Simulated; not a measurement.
# How long does r²SCAN take for CHOSSn?

CHOSSn (SMILES [C]1[O][SnH][S]1) has 5 atoms, and is taken here as neutral and with spin multiplicity 2. A run at the r²SCAN-D4/def2-SVP level (77 basis functions) needed 9.3 s, on 1 thread of an AMD EPYC (Zen 3). Every run below took under a minute.

Neighbour distances include: Sn–S 2.62 Å, Sn–O 2.37 Å, C–S 1.67 Å, C–O 1.22 Å. Single points, run with an electronic-structure code. Settings: unrestricted. Each one ran with 1 thread of an AMD EPYC (Zen 3).

| Method | Basis | Energy (hartree) | Wall time | Notes |
| --- | --- | --- | --- | --- |
| r²SCAN-D4 | def2-SVP (77 functions) | −726.17383 | 9.3 s | no search from other starts; core potential |
| HF | STO-3G (47 functions) | −6468.23790 | 10 s |  |

No ratio is drawn from the two times, since the runs differ in settings.

The r²SCAN-D4/def2-SVP run was launched with `dft run input.yaml --threads 1 --pin off --max-ram 2610MiB --events-out events.jsonl --progress --plain --runs-dir runs`.

Times are wall-clock times, each measured once on a shared host, where other jobs can slow it. The times of the program are those of a development build of December 2026. Unless noted, its times include a search for a lower state from other starts. The results hold for the settings shown, and need not be converged.
